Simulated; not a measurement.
How long does r²SCAN take for ReNiP2Se2?

The system is a crystal of composition ReNiP2Se2. A run at the r²SCAN level (6 atoms, 12×12×4 k mesh) needed 79 s, on 1 thread of an Arm Neoverse V2. Every run below took under five minutes.

Cell: 6 atoms, space group P-6m2, edges of 3.450, 3.450 and 11.570 Å, angles of 90°, 90° and 120°, 19.88 Å³ per atom. Single points with forces and stress, run with an electronic-structure code. Settings: a 12×12×4 k mesh; no spin polarisation. Each run used 1 thread of an Arm Neoverse V2.

Method  Basis        Gap (eV)  Pressure (GPa)  Largest force (eV/Å)  Wall time  Notes
PBE     PAW, 420 eV  none      0.0             0.004                 3.1 min    also bands on a path, DOS, Bader charges and populations
r²SCAN  PAW, 500 eV  none      −2.3            0.474                 79 s

No cost ratio is given, since the runs differ in settings.

The r²SCAN run was launched with:
    dft run input.yaml --threads 1 --pin off --max-ram 2560MiB --backend cpu --events-out ev --progress --plain --runs-dir out

Each time is the wall time of a single run on a shared host, where other jobs can slow it. The times of the program are those of a development build of December 2026. Results belong to these settings; their convergence is not shown here.
